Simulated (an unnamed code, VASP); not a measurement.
# The cost of calculations on Na2GeI4

The system is a crystal of composition Na2GeI4. A relaxation of cell and atoms at the r²SCAN+rVV10 level (7 atoms, 6×6×6 k mesh) took 97 s in the unnamed code, on 4 threads of an Arm Neoverse V1.

Starting cell: 7 atoms, space group I4/mmm, edges of 9.041 Å, angles of 142.9°, 142.9° and 53.5°, 38.23 Å³ per atom. Relaxation of cell and atoms, run with the unnamed code. Settings: plane waves to 500 eV with PAW; a 6×6×6 k mesh; no spin polarisation. r²SCAN+rVV10 took 97 s on 4 threads of an Arm Neoverse V1. Result: relaxed volume 38.59 Å³/atom, gap 0.95 eV.

The cell is the same as at the start above. Single point with forces and stress, run with VASP 6.6.1. Settings: plane waves to 500 eV with PAW (Ge_d, I, Na_pv); a 6×6×6 k mesh; no spin polarisation; PBEsol. Result: gap 0.79 eV, pressure 0.0 GPa, largest force 0.007 eV/Å.

The r²SCAN+rVV10 run was launched with `dft run input.yaml --threads 4 --pin off --max-ram 4608MiB --backend cpu --events-out ev --progress --plain --runs-dir out`.

Times are wall-clock times, each measured once on a host shared with other jobs, which makes it rough. The unnamed code was a development build of December 2026, and later builds may differ in speed. Gaps are read on the k mesh, which can miss the band edges. Results belong to these settings; their convergence is not shown here.
